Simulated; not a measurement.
# C2H3LiMg at 2 levels of theory: results, times and hardware

C2H3LiMg has 7 atoms, and is taken here as neutral and with spin multiplicity 1. A run at the CCSD(T)/def2-TZVPP level (155 basis functions) needed 1.7 min, on 1 thread of an AMD EPYC (Zen 3).

Neighbour distances include: Mg–C 2.19 Å, Li–Mg 2.71 Å, C–C 1.25 Å, Li–C 2.09 to 2.33 Å. Single points, computed with an electronic-structure code. Each one ran with 1 thread of an AMD EPYC (Zen 3).

| Method | Basis | Energy (hartree) | Correlation energy (hartree) | HOMO–LUMO gap (eV) | Dipole (D) | Wall time | Notes |
| --- | --- | --- | --- | --- | --- | --- | --- |
| PBE0 | def2-TZVPD (153 functions) | −285.36078 | – | 5.62 | 6.16 | 8.4 s | also forces |
| CCSD(T) | def2-TZVPP (155 functions) | −285.14758 | −0.62224 | – | – | 1.7 min | 3 frozen orbitals |

No ratio is drawn from the two times, since the runs differ in settings.

The CCSD(T)/def2-TZVPP run was launched with `dft run input.yaml --threads 1 --pin off --max-ram 2610MiB --events-out events.jsonl --progress --plain --runs-dir runs`.

Each time is the wall time of a single run on a shared host, where other jobs can slow it. The times of the program are those of a development build of December 2026. Unless noted, its times include a search for a lower state from other starts. The results hold for the settings shown, and need not be converged.
